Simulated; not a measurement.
# What LDA and CCSD(T) cost for CHCl2FGaN

CHCl2FGaN (SMILES N=[C](Cl)[Ga]([F])[Cl]) has 7 atoms, and is taken here as neutral and with spin multiplicity 1. A run at the CCSD(T)/def2-TZVPP level (239 basis functions) finished in 63 s, on 4 threads of an Intel Xeon 6975P-C (Granite Rapids). Every run below took under five minutes.

Neighbour distances include: Ga–Cl 2.11 Å, Ga–F 1.74 Å, Ga–C 1.97 Å, C–Cl 1.76 Å. Single points, computed with an electronic-structure code. Each run used 4 threads of an Intel Xeon 6975P-C (Granite Rapids).

| Method | Basis | Energy (hartree) | Correlation energy (hartree) | HOMO–LUMO gap (eV) | Dipole (D) | Wall time | Notes |
| --- | --- | --- | --- | --- | --- | --- | --- |
| LDA | def2-TZVPP (239 functions) | −3031.34281 | – | 3.88 | – | 0.85 s |  |
| BLYP-D4 | def2-TZVPP (239 functions) | −3038.80942 | – | 4.00 | – | 1.6 s |  |
| B97M-V | def2-TZVPP (239 functions) | −3038.10275 | – | 4.61 | – | 4.3 s |  |
| r²SCAN-D4 | def2-TZVPP (239 functions) | −3038.59777 | – | 4.46 | 2.21 | 3.1 s | also forces |
| CAM-B3LYP-D4 | def2-TZVPP (239 functions) | −3038.84124 | – | 8.64 | – | 3.7 s |  |
| HSE06-D4 | def2-TZVPP (239 functions) | −3037.97891 | – | 5.50 | – | 3.2 s |  |
| PBE0-D4 | def2-TZVPP (239 functions) | −3038.00323 | – | 6.27 | – | 2.3 s |  |
| B2PLYP | def2-TZVPP (239 functions) | −3038.00972 | – | – | – | 4.8 s | 22 frozen orbitals |
| MP2 | def2-QZVPP (430 functions) | −3036.38574 | −1.52989 | – | – | 15 s | 22 frozen orbitals |
| RPA@PBE | def2-TZVPP (239 functions) | −3036.53776 | −1.85140 | – | – | 2.8 s | 22 frozen orbitals |
| CCSD(T) | def2-TZVPP (239 functions) | −3036.05744 | −1.27570 | – | – | 63 s | 22 frozen orbitals |

At the same numerical settings on the same kind of machine, B2PLYP/def2-TZVPP took about 3.0 times as long as BLYP-D4/def2-TZVPP, RPA@PBE/def2-TZVPP about 1.8 times and CCSD(T)/def2-TZVPP about 39 times. No ratio to BLYP-D4/def2-TZVPP is drawn for r²SCAN-D4/def2-TZVPP or MP2/def2-QZVPP, since the runs differ in settings.

The CCSD(T)/def2-TZVPP run was launched with `dft run in.yaml --threads 4 --pin off --events-out ev --progress --plain --max-ram 10444MiB`.

Each time is the wall time of a single run on a host shared with other jobs, which makes it rough. The program was a development build of December 2026, and later builds may differ in speed. Unless noted, its times include a search for a lower state from other starts. The results hold for the settings shown, and need not be converged.
